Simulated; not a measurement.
# Mg8Al16BO32 at 2 levels of theory: results, times and hardware

The system is a supercell of composition Mg8Al16BO32 with a charge of +2 per cell. A run at the HSE06 level (57 atoms, 1×1×1 shifted k mesh) took 3.0 min, on 8 threads of an Arm Neoverse V2. Every run below took under five minutes.

Cell: 57 atoms, edges of 8.106 Å, angles of 90°, 9.34 Å³ per atom. Single point with forces, populations and analysis of states, run with an electronic-structure code. Settings: plane waves to 420 eV with PAW; a 1×1×1 shifted k mesh; spin-polarised; symmetry off. HSE06 took 3.0 min on 8 threads of an Arm Neoverse V2. Result: gap 3.41 eV, largest force 0.201 eV/Å, net moment 1.00 μB.

Starting cell: 57 atoms, edges of 8.106 Å, angles of 90°, 9.34 Å³ per atom. Its atoms' positions may differ from those above. Relaxation of the atoms, computed with an electronic-structure code. Further output: populations. Settings: plane waves to 420 eV with PAW; a 1×1×1 shifted k mesh; spin-polarised; symmetry off. PBEsol took 2.2 min on 8 threads of an AMD EPYC 7R43 (Zen 3). Result: gap 1.33 eV, net moment 1.00 μB.

The HSE06 run was launched with `dft run in.yaml --threads 8 --pin off --max-ram 13300MiB --runs-dir r --events-out ev --progress --plain`.

Each time is the wall time of a single run on a host shared with other jobs, which makes it rough. The times of the program are those of a development build of December 2026. With spin, its times can include a search for a lower state. Gaps lie between the cell's highest filled and lowest empty level on the k mesh. The 1×1×1 mesh is coarse, and a denser one would cost more. Results belong to these settings; their convergence is not shown here.
